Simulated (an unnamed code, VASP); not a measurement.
# What LDA and HSE06 cost for B17O27

The system is a supercell of composition B17O27. A run at the HSE06 level (44 atoms, 1×1×1 shifted k mesh) took 43 s in the unnamed code, on 8 threads of an Intel Xeon Platinum 8488C (Sapphire Rapids), building on an earlier run.

Cell: 44 atoms, edges of 7.531, 7.531 and 8.366 Å, angles of 90°, 90° and 120°, 9.34 Å³ per atom. Single points with forces, run with the unnamed code. Settings: a 1×1×1 shifted k mesh; spin-polarised; total moment held. Each one ran with 8 threads of an Intel Xeon Platinum 8488C (Sapphire Rapids).
- LDA (plane waves to 420 eV with PAW (an earlier set)): 4.0 s; gap 0.22 eV, largest force 0.461 eV/Å, net moment 1.00 μB
- r²SCAN (plane waves to 500 eV with PAW (an earlier set)): 7.3 s; gap 0.58 eV, largest force 0.512 eV/Å, net moment 1.00 μB
- HSE06 (plane waves to 420 eV with PAW (an earlier set); started from an earlier run; also populations, field gradients and analysis of states): 43 s; gap 1.96 eV, largest force 1.709 eV/Å, net moment 1.00 μB

No ratio to LDA is drawn for r²SCAN or HSE06, since the runs differ in settings. From LDA to HSE06 the gap goes from 0.22 to 1.96 eV.

The cell is the same as above. Single points with forces, stress and populations, run with VASP 6.6.1. Settings: plane waves to 520 eV with PAW (B, O); a 1×1×1 shifted k mesh; spin-polarised; symmetry off; total moment held. Each one ran with one NVIDIA H100 GPU and 1 MPI rank on an AMD EPYC 7R13 (Zen 3).
- LDA (also fields on a grid): pressure −4.1 GPa, largest force 0.356 eV/Å, net moment 1.00 μB
- HSE06 (PRECFOCK = Fast; also field gradients): pressure −1.6 GPa, largest force 1.171 eV/Å, net moment 1.00 μB

HSE06 includes a first step with PBE.

The HSE06 (unnamed code) run was launched with `dft run input.yaml --threads 8 --pin off --max-ram 18841MiB --backend cpu --events-out ev --progress --plain --runs-dir out`.

Each time is the wall time of a single run on a host shared with other jobs, which makes it rough. The unnamed code was a development build of December 2026, and later builds may differ in speed. With spin, its times can include a search for a lower state. Gaps lie between the cell's highest filled and lowest empty level on the k mesh. The 1×1×1 mesh is coarse, and a denser one would cost more. The results hold for the settings shown, and need not be converged.
